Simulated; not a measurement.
# What PBE and CCSDT(Q) cost for YHO

YHO has 3 atoms, and is taken here with a charge of +1 and with spin multiplicity 4, which need not be its ground state. A run at the CCSDT(Q)/def2-TZVPP level (101 basis functions) needed 37 s, on one NVIDIA H100 GPU and 2 threads of an AMD EPYC 7R13 (Zen 3). Every run below took under a minute.

Neighbour distances: Y–O 1.98 Å, O–H 0.95 Å. Single points, computed with an electronic-structure code. Settings: def2-TZVPP (101 functions); unrestricted; core potential.

| Method | Energy (hartree) | Correlation energy (hartree) | Wall time | Hardware | Notes |
| --- | --- | --- | --- | --- | --- |
| PBE | −113.68376 | – | 8.0 s | 1 × NVIDIA H100 + 2 threads, AMD EPYC 7R13 (Zen 3) |  |
| revPBE | −113.77262 | – | 8.5 s | 1 × NVIDIA H100 + 2 threads, AMD EPYC 7R13 (Zen 3) |  |
| r²SCAN | −113.75086 | – | 16 s | 1 × NVIDIA H100 + 2 threads, AMD EPYC 7R13 (Zen 3) |  |
| HF | −113.05028 | – | 7.5 s | 1 thread, AMD EPYC 7R13 (Zen 3) |  |
| B3LYP | −113.78022 | – | 8.0 s | 1 × NVIDIA H100 + 2 threads, AMD EPYC 7R13 (Zen 3) |  |
| PBE0 | −113.67909 | – | 4.9 s | 1 × NVIDIA H100 + 2 threads, AMD EPYC 7R13 (Zen 3) |  |
| ωB97M-V | −113.66411 | – | 24 s | 1 × NVIDIA H100 + 2 threads, AMD EPYC 7R13 (Zen 3) |  |
| B2PLYP | −113.57777 | – | 12 s | 1 × NVIDIA H100 + 2 threads, AMD EPYC 7R13 (Zen 3) | 5 frozen orbitals |
| RPA@PBE | −113.41698 | −0.38342 | 9.0 s | 1 × NVIDIA H100 + 2 threads, AMD EPYC 7R13 (Zen 3) | 5 frozen orbitals |
| CCSD(T) | −113.27612 | −0.22584 | 19 s | 1 × NVIDIA H100 + 2 threads, AMD EPYC 7R13 (Zen 3) | 5 frozen orbitals |
| CCSDT(Q) | −113.27669 | −0.22641 | 37 s | 1 × NVIDIA H100 + 2 threads, AMD EPYC 7R13 (Zen 3) | 5 frozen orbitals |

No ratio to PBE is drawn for the higher levels, because of searches for a lower state. CCSDT(Q) lies 0.57 millihartree below CCSD(T).

The CCSDT(Q) run was launched with `dft run in.yaml --threads 2 --pin off --events-out ev --progress --plain --max-ram 24576MiB --backend cuda --devices 0, --max-vram 18GiB`.

Each time is the wall time of a single run on a shared host, where other jobs can slow it. Other jobs may have used the GPU too. The program was a development build of December 2026, and later builds may differ in speed. Unless noted, its times include a search for a lower state from other starts. Results belong to these settings; their convergence is not shown here.
